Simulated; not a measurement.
# What PBE and CCSD(T) cost for C3H11SbSi

C3H11SbSi has 16 atoms, and is taken here with a charge of +1 and with spin multiplicity 2. A run at the CCSD(T)/def2-SVP level (141 basis functions) finished in 3.0 min, on 4 threads of an Intel Xeon at 2.5 GHz, building on an earlier run. Every run below took under five minutes.

Neighbour distances: Si–Sb 2.61 Å, Si–C 1.89 Å, Sb–H 1.73 Å, C–H 1.10 Å. Single points, run with an electronic-structure code. Settings: unrestricted; no search from other starts; core potential. Each run used 4 threads of an Intel Xeon at 2.5 GHz.

| Method | Basis | Energy (hartree) | Correlation energy (hartree) | Wall time | Notes |
| --- | --- | --- | --- | --- | --- |
| PBE-D4 | def2-TZVP (246 functions) | −650.14239 | – | 8.5 s | started from an earlier run |
| CAM-B3LYP-D4 | def2-TZVP (246 functions) | −650.38542 | – | 21 s | started from an earlier run |
| PBE0-D4 | def2-TZVP (246 functions) | −650.20503 | – | 20 s |  |
| CCSD(T) | def2-SVP (141 functions) | −648.49999 | −0.74290 | 3.0 min | 12 frozen orbitals; started from an earlier run |

No ratio to PBE-D4/def2-TZVP is drawn for CAM-B3LYP-D4/def2-TZVP, PBE0-D4/def2-TZVP or CCSD(T)/def2-SVP, because of different settings or a start from an earlier run.

The CCSD(T)/def2-SVP run was launched with `dft run in.yaml --threads 4 --pin off --events-out ev --progress --plain --max-ram 4787MiB`.

Each time is the wall time of a single run on a shared host, where other jobs can slow it. The program was a development build of December 2026, and later builds may differ in speed. Results belong to these settings; their convergence is not shown here.
